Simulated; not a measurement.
# CH4AsB: results and run times by method

CH4AsB has 7 atoms, and is taken here with a charge of +1 and with spin multiplicity 2. A run at the CCSD(T)/def2-TZVPP level (166 basis functions) needed 50 s, on 2 threads of an Intel Xeon 6975P-C (Granite Rapids).

Neighbour distances include: C–As 2.05 Å, B–As 2.00 Å, B–C 1.50 Å, As–H 1.53 Å. Single points, run with an electronic-structure code. Settings: unrestricted. Each one ran with 2 threads of an Intel Xeon 6975P-C (Granite Rapids).

| Method | Basis | Energy (hartree) | Correlation energy (hartree) | Wall time | Notes |
| --- | --- | --- | --- | --- | --- |
| PBE-D4 | def2-TZVPP (166 functions) | −2300.43996 | – | 2.7 s |  |
| r²SCAN-D4 | def2-TZVPP (166 functions) | −2300.82038 | – | 5.0 s |  |
| B3LYP-D4 | def2-TZVPP (166 functions) | −2300.92556 | – | 3.6 s |  |
| PBE0-D4 | def2-TZVPP (166 functions) | −2300.51498 | – | 3.6 s |  |
| ωB97M-V | def2-TZVPP (166 functions) | −2300.70338 | – | 17 s |  |
| B2PLYP | def2-TZVPP (166 functions) | −2300.42995 | – | 6.5 s | 11 frozen orbitals |
| MP2 | def2-QZVPP (323 functions) | −2299.58669 | −0.79361 | 41 s | 11 frozen orbitals |
| CCSD(T) | def2-TZVPP (166 functions) | −2299.29253 | −0.54757 | 50 s | 11 frozen orbitals |

No ratio to PBE-D4/def2-TZVPP is drawn for the higher levels, because of different settings or searches for a lower state.

The CCSD(T)/def2-TZVPP run was launched with `dft run in.yaml --threads 2 --pin off --events-out ev --progress --plain --max-ram 4352MiB`.

Each time is the wall time of a single run on a host shared with other jobs, which makes it rough. The program was a development build of December 2026, and later builds may differ in speed. Unless noted, its times include a search for a lower state from other starts. Results belong to these settings; their convergence is not shown here.
